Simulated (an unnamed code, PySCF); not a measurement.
# C4H8O2 at 10 levels of theory: results, times and hardware

C4H8O2 (SMILES C=COCCO) has 14 atoms, and is taken here as neutral and with spin multiplicity 1. A run at the CCSD(T)/def2-TZVPP level (298 basis functions) took 4.2 s in the unnamed code, on one NVIDIA H100 GPU and 2 threads of an AMD EPYC 7R13 (Zen 3).

Neighbour distances: C–O 1.35 to 1.42 Å, C–C 1.33 to 1.51 Å, O–H 0.96 Å, C–H 1.08 to 1.10 Å. Single points, computed with the unnamed code. Each run used one NVIDIA H100 GPU and 2 threads of an AMD EPYC 7R13 (Zen 3).

| Method | Basis | Energy (hartree) | Correlation energy (hartree) | HOMO–LUMO gap (eV) | Dipole (D) | Wall time | Notes |
| --- | --- | --- | --- | --- | --- | --- | --- |
| PBE-D4 | def2-TZVPP (298 functions) | −307.40949 | – | 5.40 | 1.20 | 1.8 s | also forces |
| r²SCAN-D4 | def2-TZVPP (298 functions) | −307.60383 | – | 5.88 | 1.25 | 2.2 s | also forces |
| PBE0-D4 | def2-TZVPP (298 functions) | −307.42763 | – | 7.64 | – | 1.8 s |  |
| ωB97M-V | def2-TZVPP (298 functions) | −307.64804 | – | 11.95 | 1.39 | 2.9 s | also forces |
| ωB97X-V | def2-TZVPP (298 functions) | −307.67737 | – | 12.24 | – | 2.2 s |  |
| B2PLYP | def2-TZVPP (298 functions) | −307.52917 | – | – | – | 2.6 s | 6 frozen orbitals |
| MP2 | def2-QZVPP (582 functions) | −307.17901 | −1.22442 | – | – | 3.6 s | 6 frozen orbitals |
| CCSD(T) | def2-TZVPP (298 functions) | −307.17146 | −1.23123 | – | – | 4.2 s | 6 frozen orbitals |

No ratio to PBE-D4/def2-TZVPP is drawn for the higher levels, because of different settings or a GPU on a shared host.

Another geometry was used too. Neighbour distances: C–O 1.35 to 1.42 Å, C–C 1.34 to 1.52 Å, O–H 0.97 Å, C–H 1.09 to 1.11 Å. NMR calculations, computed with PySCF 2.14.0 (with in-house routines). Settings: pcSseg-1 (142 functions); density fitting. Each one ran with 1 thread of an Intel Xeon at 2.5 GHz.

| Method | Mean C shielding (ppm) | Mean H shielding (ppm) | HOMO–LUMO gap (eV) |
| --- | --- | --- | --- |
| BP86 | 84.1 | 27.38 | 5.40 |
| B3LYP | 82.6 | 27.53 | 7.18 |

The CCSD(T)/def2-TZVPP run was launched with `dft run in.yaml --threads 2 --pin off --events-out ev --progress --plain --max-ram 20480MiB --backend cuda --devices 0, --max-vram 18GiB`.

Each time is the wall time of a single run on a shared host, where other jobs can slow it. Other jobs may have used the GPU too. The unnamed code was a development build of December 2026, and later builds may differ in speed. Unless noted, its times include a search for a lower state from other starts. The results hold for the settings shown, and need not be converged.
